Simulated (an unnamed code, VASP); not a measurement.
How long does HSE06 take for CdIn2O4?

The system is a crystal of composition CdIn2O4. A run at the HSE06 level (14 atoms, 4×4×4 k mesh) took 4.9 min in the unnamed code, on 4 threads of an Arm Neoverse V1.

Cell: 14 atoms, space group Fd-3m, edges of 6.506 Å, angles of 60°, 13.91 Å³ per atom. Single points with forces, stress and bands on a path, computed with the unnamed code. Settings: no spin polarisation.

Method  Basis        k mesh  Gap (eV)  Pressure (GPa)  Largest force (eV/Å)  Wall time  Hardware                                            Notes
PBE     PAW, 420 eV  6×6×6   1.07      5.4             0.195                 12 s       4 threads, Arm Neoverse V1
r²SCAN  PAW, 500 eV  6×6×6   1.57      0.0             0.000                 13 s       4 threads, Arm Neoverse V1                          also fields on a grid
HSE06   PAW, 420 eV  4×4×4   2.53      −0.6            0.070                 4.9 min    4 threads, Arm Neoverse V1
PBE0    PAW, 420 eV  4×4×4   3.21      −0.8            0.071                 5.1 min    4 threads, Arm Neoverse V1
PBE0    PAW, 420 eV  4×4×4   3.21      −0.8            0.071                 99 s       1 × NVIDIA H100 + 2 threads, AMD EPYC 7R13 (Zen 3)

No ratio to PBE is drawn for the higher levels, since the runs differ in hardware or settings.

Starting cell: 14 atoms, space group Fd-3m, edges of 6.481 Å, angles of 60°, 13.75 Å³ per atom. Relaxations of cell and atoms, computed with VASP 6.6.1. Settings: a 6×6×6 k mesh; no spin polarisation. Hardware for each run: 4 MPI ranks on an Intel Xeon 6975P-C (Granite Rapids).

Method  Basis                      Relaxed volume (Å³/atom)  Gap (eV)
PBEsol  PAW (Cd, In_d, O), 600 eV  13.93                     0.95
r²SCAN  PAW (Cd, In_d, O), 660 eV  14.00                     1.54

The HSE06 run was launched with:
    dft run input.yaml --threads 4 --pin off --max-ram 7372MiB --backend cpu --events-out ev --progress --plain --runs-dir out

Each time is the wall time of a single run on a shared host, where other jobs can slow it. Other jobs may have used the GPU too. The times of the unnamed code are those of a development build of December 2026. Gaps are read on the k mesh, which can miss the band edges. The results hold for the settings shown, and need not be converged.
